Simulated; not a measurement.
Lu2SiO: results and run times by method

The system is a crystal of composition Lu2SiO. A run at the r²SCAN level (4 atoms, 8×8×10 k mesh) finished in 30 s, on 1 thread of an Intel Xeon Platinum 8375C (Ice Lake).

Cell: 4 atoms, space group P4/mmm, edges of 4.542, 4.542 and 3.745 Å, angles of 90°, 19.31 Å³ per atom. Single points with forces and stress, run with an electronic-structure code. Settings: an 8×8×10 k mesh; no spin polarisation. Each run used 1 thread of an Intel Xeon Platinum 8375C (Ice Lake).

Method  Basis        Gap (eV)  Pressure (GPa)  Wall time  Notes
PBE     PAW, 420 eV  none      0.0             63 s       also bands on a path, DOS, Bader charges, populations and fields on a grid
r²SCAN  PAW, 500 eV  none      −1.7            30 s

No cost ratio is given, since the runs differ in settings.

The r²SCAN run was launched with:
    dft run input.yaml --threads 1 --pin off --max-ram 2560MiB --backend cpu --events-out ev --progress --plain --runs-dir out

Each time is the wall time of a single run on a shared host, where other jobs can slow it. The program was a development build of December 2026, and later builds may differ in speed. Results belong to these settings; their convergence is not shown here.
